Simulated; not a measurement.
What B3LYP and PBE0-DH cost for C4H8Cl2

C4H8Cl2 (SMILES CC(Cl)CCCl) has 14 atoms, and is taken here as neutral and with spin multiplicity 3, which need not be its ground state. A run at the PBE0-DH/cc-pVTZ level (300 basis functions) took 11 s, on one NVIDIA H100 GPU and 2 threads of an AMD EPYC 7R13 (Zen 3).

Neighbour distances: C–Cl 1.78 to 1.80 Å, C–C 1.51 to 1.52 Å, C–H 1.09 to 1.10 Å. Single point with forces, computed with an electronic-structure code. Settings: cc-pVTZ (300 functions); unrestricted. PBE0-DH (14 frozen orbitals) took 11 s on one NVIDIA H100 GPU and 2 threads of an AMD EPYC 7R13 (Zen 3). Result: energy −1076.97973 hartree.

Another geometry was used too. Neighbour distances: C–Cl 1.81 to 1.83 Å, C–C 1.52 Å, C–H 1.09 Å. Single point with forces, run with an electronic-structure code. Settings: def2-TZVP (246 functions); unrestricted. B3LYP-D4 took 62 s on 4 threads of an Intel Xeon at 2.5 GHz (Skylake/Cascade Lake). Result: energy −1077.55318 hartree, dipole 1.63 D.

The PBE0-DH/cc-pVTZ run was launched with:
    dft run in.yaml --threads 2 --pin off --events-out ev --progress --plain --max-ram 32768MiB --backend cuda --devices 0, --max-vram 18GiB

Each time is the wall time of a single run on a host shared with other jobs, which makes it rough. Other jobs may have used the GPU too. The times of the program are those of a development build of December 2026. Unless noted, its times include a search for a lower state from other starts. Results belong to these settings; their convergence is not shown here.
